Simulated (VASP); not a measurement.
# Al2As2: results and run times by method

The system is a slab of composition Al2As2. A run at the r²SCAN level (4 atoms, 5×6×1 k mesh) finished in 5.3 min in VASP, with 1 MPI rank on an Intel Xeon Platinum 8259CL (Cascade Lake). Every run below took under ten minutes.

Starting cell: 4 atoms, edges of 5.661, 4.003 and 18.001 Å, angles of 90°. Relaxation of the atoms, run with VASP 6.6.1. Settings: plane waves to 520 eV with PAW (Al, As); a 4×6×1 k mesh; no spin polarisation. PBEsol took 3.1 min with 8 MPI ranks on an Intel Xeon 6975P-C (Granite Rapids). Result: gap 1.85 eV.

Another structure of this composition: 4 atoms, edges of 3.950, 3.814 and 14.828 Å, angles of 90°, 90° and 58.4°. Single point with forces, stress and fields on a grid, run with VASP 6.6.1. Settings: plane waves to 440 eV with PAW (Al, As); a 5×6×1 k mesh; no spin polarisation. r²SCAN took 5.3 min with 1 MPI rank on an Intel Xeon Platinum 8259CL (Cascade Lake). Result: gap 0.03 eV, largest force 1.770 eV/Å.

The forces show that the atoms are well away from equilibrium. The time of r²SCAN includes a first step with PBE, which took 89 s.

Each step of the r²SCAN run was launched with `mpirun -np 1 vasp_std > vasp.out`.

Each time is the wall time of a single run on a shared host, where other jobs can slow it. Gaps lie between the cell's highest filled and lowest empty level on the k mesh. Results belong to these settings; their convergence is not shown here.
